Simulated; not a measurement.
# C2H2KS at 2 levels of theory: results, times and hardware

C2H2KS has 6 atoms, and is taken here with a charge of +1 and with spin multiplicity 1. A run at the r²SCAN-D4/def2-SVP level (80 basis functions) needed 1.6 s, on 2 threads of an Arm Neoverse V2. Every run below took under ten seconds.

Neighbour distances include: K–C 3.43 Å, C–S 1.67 Å, C–C 1.21 Å, S–H 1.34 Å. Single points, computed with an electronic-structure code. Each run used 2 threads of an Arm Neoverse V2.

| Method | Basis | Energy (hartree) | Wall time | Notes |
| --- | --- | --- | --- | --- |
| r²SCAN-D4 | def2-SVP (80 functions) | −1074.91543 | 1.6 s | no search from other starts |
| HF | STO-3G (34 functions) | −1062.06154 | 0.12 s |  |

No cost ratio is given, since the runs differ in settings.

The r²SCAN-D4/def2-SVP run was launched with `dft run input.yaml --threads 2 --pin off --max-ram 4350MiB --events-out events.jsonl --progress --plain --runs-dir runs`.

Times are wall-clock times, each measured once on a host shared with other jobs, which makes it rough. The program was a development build of December 2026, and later builds may differ in speed. Unless noted, its times include a search for a lower state from other starts. Results belong to these settings; their convergence is not shown here.
